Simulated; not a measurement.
# The cost of calculations on GaAs2

GaAs2 has 3 atoms, and is taken here with a charge of −1 and with spin multiplicity 1. A run at the CCSD(T)/def2-TZVPPD level (162 basis functions) took 23 s, on 4 threads of an Arm Neoverse V2, building on an earlier run. Every run below took under a minute.

Neighbour distances: As–As 2.30 Å, Ga–As 2.59 Å. Single points, computed with an electronic-structure code. Settings: no search from other starts. Each one ran with 4 threads of an Arm Neoverse V2.

| Method | Basis | Energy (hartree) | Correlation energy (hartree) | HOMO–LUMO gap (eV) | Wall time | Notes |
| --- | --- | --- | --- | --- | --- | --- |
| PBE-D4 | def2-TZVPD (162 functions) | −6395.75296 | – | 0.67 | 1.3 s | started from an earlier run |
| r²SCAN-D4 | def2-TZVPD (162 functions) | −6396.67201 | – | 0.83 | 2.9 s | started from an earlier run |
| HF | 6-31G (81 functions) | −6390.66942 | – | 6.80 | 0.55 s |  |
| HSE06-D4 | def2-TZVPD (162 functions) | −6395.91255 | – | 1.46 | 2.5 s | started from an earlier run |
| r²SCAN0-D4 | def2-TZVPD (162 functions) | −6396.61508 | – | 2.28 | 4.1 s | started from an earlier run |
| r²SCANh-D4 | def2-TZVPD (162 functions) | −6396.64852 | – | 1.41 | 3.7 s | started from an earlier run |
| MP2 | def2-TZVPD (162 functions) | −6392.45659 | −0.74411 | – | 2.2 s | 27 frozen orbitals; started from an earlier run |
| RPA@PBE | def2-TZVPD (162 functions) | −6392.73734 | −1.09065 | – | 2.4 s | 27 frozen orbitals; started from an earlier run |
| CCSD(T) | def2-TZVPPD (162 functions) | −6392.48418 | −0.77170 | – | 23 s | 27 frozen orbitals; started from an earlier run |

No ratio to PBE-D4/def2-TZVPD is drawn for the higher levels, because of different settings or a start from an earlier run. The highest filled level lies above zero in at least one run, where the extra charge is then held only by the finite basis.

The CCSD(T)/def2-TZVPPD run was launched with `dft run in.yaml --threads 4 --pin off --events-out ev --progress --plain --max-ram 3916MiB`.

Each time is the wall time of a single run on a shared host, where other jobs can slow it. The times of the program are those of a development build of December 2026. The results hold for the settings shown, and need not be converged.
